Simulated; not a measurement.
# How long does CCSD(T) take for C5H6N2O?

C5H6N2O (SMILES CC(O)=NC=CC#N) has 14 atoms, and is taken here as neutral and with spin multiplicity 1. A run at the CCSD(T)/def2-SVP level (142 basis functions) took 1.8 min, on 2 threads of an Intel Xeon at 2.5 GHz (Skylake/Cascade Lake). Every run below took under five minutes.

Neighbour distances include: C–O 1.34 Å, C–N 1.16 to 1.37 Å, C–C 1.36 to 1.50 Å, O–H 0.98 Å. Single points, run with an electronic-structure code. Each one ran with 2 threads of an Intel Xeon at 2.5 GHz (Skylake/Cascade Lake).
- MP2 (def2-TZVPP, 332 functions; 8 frozen orbitals): 41 s; energy −378.12880 hartree, correlation energy −1.41351 hartree
- CCSD(T) (def2-SVP, 142 functions; 8 frozen orbitals): 1.8 min; energy −377.52416 hartree, correlation energy −1.24376 hartree

No cost ratio is given, since the runs differ in settings.

Another geometry was used too. Neighbour distances include: C–O 1.33 Å, C–N 1.15 to 1.37 Å, C–C 1.34 to 1.50 Å, O–H 0.97 Å. Single point, computed with an electronic-structure code. Settings: def2-SVP (142 functions); no search from other starts. r²SCAN-D4 took 5.7 s on 2 threads of an Intel Xeon at 2.5 GHz (Skylake/Cascade Lake). Result: energy −378.34275 hartree, HOMO–LUMO gap 3.72 eV.

The CCSD(T)/def2-SVP run was launched with `dft run input.yaml --threads 2 --pin off --max-ram 5220MiB --events-out events.jsonl --progress --plain --runs-dir runs`.

Each time is the wall time of a single run on a shared host, where other jobs can slow it. The times of the program are those of a development build of December 2026. Unless noted, its times include a search for a lower state from other starts. The results hold for the settings shown, and need not be converged.
